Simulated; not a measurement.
C3H8O3SSi: results and run times by method

C3H8O3SSi (SMILES S[SiH]1OCCOCO1) has 16 atoms, and is taken here as neutral and with spin multiplicity 1. A run at the CCSD(T)/def2-SVP level (160 basis functions) needed 87 s, on 2 threads of an Intel Xeon at 2.7 GHz.

Neighbour distances include: Si–S 2.12 Å, Si–O 1.66 to 1.67 Å, C–O 1.39 to 1.41 Å, C–C 1.52 Å. Single points, run with an electronic-structure code. Hardware for each run: 2 threads of an Intel Xeon at 2.7 GHz.

Method   Basis                       Energy (hartree)  Correlation energy (hartree)  Wall time  Notes
MP2      def2-TZVPP (382 functions)  −1031.08765       −1.49520                      24 s       16 frozen orbitals
CCSD(T)  def2-SVP (160 functions)    −1030.21481       −1.27947                      87 s       16 frozen orbitals

No cost ratio is given, since the runs differ in settings.

Another geometry was used too. Neighbour distances include: Si–S 2.12 Å, Si–O 1.62 to 1.63 Å, C–O 1.39 to 1.42 Å, C–C 1.53 Å. Single point, computed with an electronic-structure code. Settings: def2-SVP (160 functions); no search from other starts. r²SCAN-D4 took 2.9 s on 2 threads of an Intel Xeon at 2.7 GHz. Result: energy −1031.87323 hartree.

The CCSD(T)/def2-SVP run was launched with:
    dft run input.yaml --threads 2 --pin off --max-ram 5220MiB --events-out events.jsonl --progress --plain --runs-dir runs

Each time is the wall time of a single run on a host shared with other jobs, which makes it rough. The program was a development build of December 2026, and later builds may differ in speed. Unless noted, its times include a search for a lower state from other starts. The results hold for the settings shown, and need not be converged.
